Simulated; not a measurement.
# What PBE and r²SCAN cost for LaScSi

The system is a crystal of composition LaScSi. A relaxation of cell and atoms at the r²SCAN level (6 atoms, 10×10×10 k mesh) needed 23 s, on 8 threads of an AMD EPYC 9R45 (Zen 5). Every run below took under a minute.

Starting cell: 6 atoms, space group I4/mmm, edges of 8.734 Å, angles of 151°, 151° and 41.4°, 25.97 Å³ per atom. Relaxations of cell and atoms, computed with an electronic-structure code. Settings: a 10×10×10 k mesh; no spin polarisation.

| Method | Basis | Relaxed volume (Å³/atom) | Gap (eV) | Wall time | Hardware | Notes |
| --- | --- | --- | --- | --- | --- | --- |
| PBE | PAW, 420 eV | 25.31 | none | 33 s | 8 threads, Arm Neoverse V1 |  |
| PBEsol | PAW, 420 eV | 24.31 | none | 28 s | 8 threads, Arm Neoverse V1 |  |
| r²SCAN | PAW, 500 eV | 25.51 | none | 23 s | 8 threads, AMD EPYC 9R45 (Zen 5) | also fields on a grid |

No ratio to PBE is drawn for r²SCAN, since the runs differ in hardware and settings.

The r²SCAN run was launched with `dft run input.yaml --threads 8 --pin off --max-ram 14336MiB --backend cpu --events-out ev --progress --plain --runs-dir out`.

Each time is the wall time of a single run on a shared host, where other jobs can slow it. The times of the program are those of a development build of December 2026. The results hold for the settings shown, and need not be converged.
